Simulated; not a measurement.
# Timings for AgInP2S6: r²SCAN, HSE06 and more

The system is a crystal of composition AgInP2S6. A run at the HSE06 level (20 atoms, 6×6×2 k mesh) finished in 8.8 min, on 6 threads of an Intel Xeon 6975P-C (Granite Rapids). Every run below took under ten minutes.

Cell: 20 atoms, space group P-31c, edges of 6.213, 6.213 and 13.553 Å, angles of 90°, 90° and 120°, 22.65 Å³ per atom. Single points with forces, stress, DOS, Bader charges, populations and fields on a grid, run with an electronic-structure code. Settings: a 6×6×2 k mesh; no spin polarisation. Each run used 6 threads of an Intel Xeon 6975P-C (Granite Rapids).
- r²SCAN (plane waves to 500 eV with PAW (an earlier set); also bands on a path): 50 s; gap 1.49 eV, pressure 0.0 GPa, largest force 0.004 eV/Å
- HSE06 (plane waves to 420 eV with PAW (an earlier set); also bands on a path): 8.8 min; gap 2.14 eV, pressure −0.2 GPa, largest force 0.152 eV/Å
- PBE0 (plane waves to 420 eV with PAW (an earlier set)): 3.2 min; gap 2.83 eV, pressure −0.3 GPa, largest force 0.156 eV/Å

No ratio to r²SCAN is drawn for HSE06 or PBE0, since the runs differ in settings.

Starting cell: 20 atoms, space group P-31c, edges of 6.182, 6.182 and 12.957 Å, angles of 90°, 90° and 120°, 21.44 Å³ per atom. Relaxation of cell and atoms, computed with an electronic-structure code. Settings: plane waves to 500 eV with PAW (an earlier set); a 6×6×2 k mesh; no spin polarisation. r²SCAN took 50 s on 6 threads of an Intel Xeon 6975P-C (Granite Rapids). Result: relaxed volume 22.65 Å³/atom, gap 1.49 eV.

The HSE06 run was launched with `dft run input.yaml --threads 6 --pin off --max-ram 14336MiB --backend cpu --events-out ev --progress --plain --runs-dir out`.

Times are wall-clock times, each measured once on a host shared with other jobs, which makes it rough. The times of the program are those of a development build of December 2026. Gaps are read on the k mesh, which can miss the band edges. Results belong to these settings; their convergence is not shown here.
